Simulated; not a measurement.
# How long does PBE0 take for GeNH5ClF?

GeNH5ClF has 9 atoms, and is taken here as neutral and with spin multiplicity 1. A geometry optimisation at the PBE0/def2-SVP level (103 basis functions) took 17 s, on 2 threads of an Arm Neoverse V2.

Neighbour distances at the start: Ge–Cl 2.15 Å, Ge–F 1.71 Å, Ge–H 1.53 Å, N–H 1.02 to 1.03 Å. No bond of normal length joins GeH2ClF and NH3, which come within 2.12 Å. Geometry optimisation, computed with an electronic-structure code. Settings: def2-SVP (103 functions). PBE0 took 17 s on 2 threads of an Arm Neoverse V2. Result: energy −2693.76929 hartree, dipole 3.65 D.

Neighbour distances at the start: Ge–Cl 2.17 Å, Ge–F 1.72 Å, Ge–H 1.53 Å, N–H 1.02 to 1.03 Å. No bond of normal length joins GeH2ClF and NH3, which come within 2.12 Å. Geometry optimisation, computed with an electronic-structure code. Settings: def2-SVP (103 functions). B3LYP took 13 s on 2 threads of an Intel Xeon Platinum 8488C (Sapphire Rapids). Result: energy −2694.40530 hartree, dipole 3.63 D.

The PBE0 run was launched with `dft run input.yaml --threads 2 --pin off --max-ram 3072MiB --backend cpu --events-out ev --progress --plain --runs-dir out`.

Each time is the wall time of a single run on a shared host, where other jobs can slow it. The program was a development build of December 2026, and later builds may differ in speed. Unless noted, its times include a search for a lower state from other starts. Results belong to these settings; their convergence is not shown here.
